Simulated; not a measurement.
# What PBE and full CI cost for GaH

GaH has 2 atoms, and is taken here as neutral and with spin multiplicity 1. A run at the full CI/cc-pVQZ level (98 basis functions) finished in 26 s, on 1 thread of an Arm Neoverse V2.

Neighbour distances: Ga–H 1.61 Å. Single points, run with an electronic-structure code. Hardware for each run: 1 thread of an Arm Neoverse V2.

| Method | Basis | Energy (hartree) | Correlation energy (hartree) | HOMO–LUMO gap (eV) | Wall time | Notes |
| --- | --- | --- | --- | --- | --- | --- |
| BLYP | cc-pVQZ (98 functions) | −1925.53208 | – | – | 0.90 s |  |
| PBE | cc-pVQZ (98 functions) | −1925.15924 | – | 2.47 | 0.84 s |  |
| r²SCAN | cc-pVQZ (98 functions) | −1925.43598 | – | – | 1.6 s |  |
| HF | pcseg-2 (57 functions) | −1923.80683 | – | 8.72 | 0.18 s |  |
| B3LYP | cc-pVQZ (98 functions) | −1925.51236 | – | – | 1.0 s |  |
| PBE0 | cc-pVQZ (98 functions) | −1925.19746 | – | 4.18 | 0.96 s |  |
| ωB97M-V | cc-pVQZ (98 functions) | −1925.34847 | – | 7.84 | 3.1 s |  |
| B2PLYP | cc-pVQZ (98 functions) | −1925.04162 | – | – | 1.8 s | 14 frozen orbitals |
| MP2 | def2-TZVP (54 functions) | −1923.85504 | −0.05666 | – | 0.48 s | 14 frozen orbitals; unrestricted |
| RPA@PBE | cc-pVQZ (98 functions) | −1923.96757 | −0.15115 | – | 1.6 s | 14 frozen orbitals |
| CCSD(T) | cc-pVQZ (98 functions) | −1923.92103 | −0.08170 | – | 1.5 s | 14 frozen orbitals |
| BCCD(T) | cc-pVQZ (98 functions) | −1923.92104 | −0.08170 | – | 1.8 s | 14 frozen orbitals |
| CCSDT(Q) | cc-pVQZ (98 functions) | −1923.92137 | −0.08204 | – | 9.5 s | 14 frozen orbitals |
| full CI | cc-pVQZ (98 functions) | −1923.92138 | – | – | 26 s | 14 frozen orbitals |

On like hardware and at like settings, CCSD(T)/cc-pVQZ took about as long as r²SCAN/cc-pVQZ, CCSDT(Q)/cc-pVQZ about 5.9 times as long and full CI/cc-pVQZ about 16 times as long. No ratio to r²SCAN/cc-pVQZ is drawn for PBE0/cc-pVQZ or MP2/def2-TZVP, because of different settings or a very short run. CCSDT(Q)/cc-pVQZ lies 0.34 millihartree below CCSD(T)/cc-pVQZ.

The full CI/cc-pVQZ run was launched with `dft run in.yaml --threads 1 --pin off --events-out ev --progress --plain --max-ram 2393MiB`.

Each time is the wall time of a single run on a shared host, where other jobs can slow it. The times of the program are those of a development build of December 2026. Unless noted, its times include a search for a lower state from other starts. Results belong to these settings; their convergence is not shown here.
